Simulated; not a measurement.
# How long does CCSD(T) take for Na4O2?

Na4O2 has 6 atoms, and is taken here as neutral and with spin multiplicity 1. A run at the CCSD(T)/def2-SVP level (88 basis functions) finished in 13 s, on 2 threads of an Arm Neoverse V1, building on an earlier run. Every run below took under a minute.

Neighbour distances: Na–Na 2.94 to 3.70 Å, Na–O 2.11 to 2.20 Å, O–O 1.57 Å. Single points, run with an electronic-structure code. Settings: no search from other starts; started from an earlier run. Hardware for each run: 2 threads of an Arm Neoverse V1.
- PBE-D4 (def2-TZVP, 190 functions; also forces): 5.5 s; energy −799.08797 hartree, HOMO–LUMO gap 0.74 eV, dipole 6.90 D
- r²SCAN-D4 (def2-TZVP, 190 functions): 10 s; energy −799.50044 hartree, HOMO–LUMO gap 1.22 eV
- PBE0-D4 (def2-TZVP, 190 functions): 6.5 s; energy −799.12495 hartree, HOMO–LUMO gap 1.64 eV
- ωB97X-V (def2-TZVP, 190 functions): 21 s; energy −799.49173 hartree, HOMO–LUMO gap 4.04 eV
- PBE-QIDH (def2-TZVP, 190 functions; 6 frozen orbitals): 11 s; energy −798.95032 hartree
- CCSD(T) (def2-SVP, 88 functions; 6 frozen orbitals): 13 s; energy −797.22214 hartree, correlation energy −0.45414 hartree

No ratio to PBE-D4/def2-TZVP is drawn for the higher levels, since the runs differ in settings.

The CCSD(T)/def2-SVP run was launched with `dft run in.yaml --threads 2 --pin off --events-out ev --progress --plain --max-ram 4352MiB`.

Each time is the wall time of a single run on a shared host, where other jobs can slow it. The program was a development build of December 2026, and later builds may differ in speed. Results belong to these settings; their convergence is not shown here.
